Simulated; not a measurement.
# What PBE and RPA@PBE cost for In2Ga5

In2Ga5 has 7 atoms, and is taken here with a charge of +1 and with spin multiplicity 1. A run at the RPA@PBE/def2-SVP level (212 basis functions) finished in 18 s, on 4 threads of an Arm Neoverse V1, building on an earlier run. Every run below took under a minute.

Neighbour distances: In–In 3.24 Å, In–Ga 2.79 to 3.11 Å, Ga–Ga 2.58 Å. Single points, run with an electronic-structure code. Settings: no search from other starts. Each one ran with 4 threads of an Arm Neoverse V1.

| Method | Basis | Energy (hartree) | Correlation energy (hartree) | HOMO–LUMO gap (eV) | Wall time | Notes |
| --- | --- | --- | --- | --- | --- | --- |
| PBE-D4 | def2-SVP (212 functions) | −10001.86247 | – | 1.50 | 6.5 s | core potential; started from an earlier run |
| r²SCAN-D4 | def2-TZVP (340 functions) | −10004.59812 | – | 1.66 | 31 s | core potential; started from an earlier run |
| HF | STO-3G (144 functions) | −20869.96111 | – | 5.33 | 55 s |  |
| B3LYP-D4 | def2-TZVP (340 functions) | −10004.91046 | – | 2.31 | 36 s | core potential; started from an earlier run |
| PBE0-D4 | def2-SVP (212 functions) | −10002.01605 | – | 2.57 | 15 s | core potential; started from an earlier run |
| PBE-QIDH | def2-TZVP (340 functions) | −10001.14107 | – | – | 57 s | 53 frozen orbitals; core potential; started from an earlier run |
| MP2 | def2-SVP (212 functions) | −9994.56740 | −1.29531 | – | 19 s | 53 frozen orbitals; core potential; started from an earlier run |
| RPA@PBE | def2-SVP (212 functions) | −9994.89825 | −1.74050 | – | 18 s | 53 frozen orbitals; core potential; started from an earlier run |

No ratio to PBE-D4/def2-SVP is drawn for the higher levels, because of different settings or a start from an earlier run.

The RPA@PBE/def2-SVP run was launched with `dft run in.yaml --threads 4 --pin off --events-out ev --progress --plain --max-ram 4787MiB`.

Times are wall-clock times, each measured once on a shared host, where other jobs can slow it. The program was a development build of December 2026, and later builds may differ in speed. The results hold for the settings shown, and need not be converged.
